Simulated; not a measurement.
# Timings for SiH3S2F: HF and B3LYP

SiH3S2F (SMILES F[SiH](S)S) has 7 atoms, and is taken here as neutral and with spin multiplicity 3, which need not be its ground state. A run at the B3LYP/6-31G* level (78 basis functions) took 26 s, on 1 thread of an Arm Neoverse V2.

Neighbour distances: Si–S 2.11 to 2.12 Å, Si–F 1.60 Å, S–H 1.34 to 1.35 Å, Si–H 1.48 Å. Single points, computed with an electronic-structure code. Settings: unrestricted. Each run used 1 thread of an Arm Neoverse V2.

| Method | Basis | Energy (hartree) | Wall time |
| --- | --- | --- | --- |
| HF | 3-21G (54 functions) | −1179.01037 | 9.6 s |
| B3LYP | 6-31G* (78 functions) | −1187.40708 | 26 s |

No ratio is drawn from the two times, since the runs differ in settings.

The B3LYP/6-31G* run was launched with `dft run input.yaml --threads 1 --pin off --max-ram 2610MiB --events-out events.jsonl --progress --plain --runs-dir runs`.

Times are wall-clock times, each measured once on a host shared with other jobs, which makes it rough. The program was a development build of December 2026, and later builds may differ in speed. Unless noted, its times include a search for a lower state from other starts. The results hold for the settings shown, and need not be converged.
